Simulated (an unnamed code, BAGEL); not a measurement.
# How long does PBE0 take for C2H5BN?

C2H5BN has 9 atoms, and is taken here as neutral and with spin multiplicity 2. A run at the PBE0/def2-TZVPD level (193 basis functions) took 15 s in the unnamed code, on 2 threads of an Intel Xeon Platinum 8259CL (Cascade Lake). Every run below took under a minute.

Neighbour distances: C–N 1.17 Å, B–C 1.60 to 1.64 Å, C–H 1.11 Å, B–H 1.24 Å. Single point, run with the unnamed code. Settings: def2-TZVPD (193 functions); unrestricted. PBE0 took 15 s on 2 threads of an Intel Xeon Platinum 8259CL (Cascade Lake). Result: energy −158.55825 hartree.

Another geometry was used too. Neighbour distances: C–N 1.16 Å, B–C 1.56 to 1.65 Å, C–H 1.09 Å, B–H 1.22 Å. Single point, computed with BAGEL 1.2.2. Settings: def2-SVPD (120 functions); unrestricted; density fitting with qzvpp-jkfit. HF took 8.7 s on 1 thread of an Arm Neoverse V2. Result: energy −157.53163 hartree, dipole 3.08 D.

The PBE0/def2-TZVPD run was launched with `dft run input.yaml --threads 2 --pin off --max-ram 4350MiB --events-out events.jsonl --progress --plain --runs-dir runs`.

Each time is the wall time of a single run on a shared host, where other jobs can slow it. The unnamed code was a development build of December 2026, and later builds may differ in speed. Unless noted, its times include a search for a lower state from other starts. Results belong to these settings; their convergence is not shown here.
